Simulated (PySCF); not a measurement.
# Timings for HfH2OI4: PBE, MP2 and more

HfH2OI4 has 8 atoms, and is taken here as neutral and with spin multiplicity 1. A run at the MP2/def2-QZVPP level (526 basis functions) took 2.6 min in PySCF, on 2 threads of an Arm Neoverse V2. Every run below took under five minutes.

Neighbour distances: Hf–I 2.70 to 3.27 Å, Hf–O 2.01 Å, I–H 1.74 Å, O–H 0.96 Å. The geometry comes from a search for a transition state. Single points, run with PySCF 2.14.0. Settings: density fitting; core potential. Each one ran with 2 threads of an Arm Neoverse V2.
- PBE-D4 (def2-TZVPP, 315 functions): 85 s; energy −1315.50287 hartree, HOMO–LUMO gap 3.24 eV, dipole 2.43 D
- SVWN5 (def2-TZVPP, 315 functions): 64 s; energy −1313.33495 hartree, HOMO–LUMO gap 3.19 eV, dipole 2.49 D
- ωB97M-V (def2-TZVPP, 315 functions): 4.3 min; energy −1315.42205 hartree, HOMO–LUMO gap 8.89 eV, dipole 2.65 D
- PBE-QIDH (def2-TZVPP, 315 functions; 17 frozen orbitals): 90 s; energy −1314.86696 hartree
- MP2 (def2-TZVPP, 315 functions; 17 frozen orbitals): 47 s; energy −1313.04934 hartree, correlation energy −2.59185 hartree
- MP2 (def2-QZVPP, 526 functions; 17 frozen orbitals): 2.6 min; energy −1313.80986 hartree, correlation energy −3.34371 hartree

With matching settings and hardware, ωB97M-V/def2-TZVPP took about 3.0 times as long as PBE-D4/def2-TZVPP, PBE-QIDH/def2-TZVPP about 1.1 times and MP2/def2-TZVPP about 0.55 times. A ratio under one can come from fewer iterations or a quieter host. No ratio to PBE-D4/def2-TZVPP is drawn for MP2/def2-QZVPP, since the runs differ in settings.

The MP2/def2-QZVPP run was launched with `python input.py`.

Times are wall-clock times, each measured once on a shared host, where other jobs can slow it. Results belong to these settings; their convergence is not shown here.
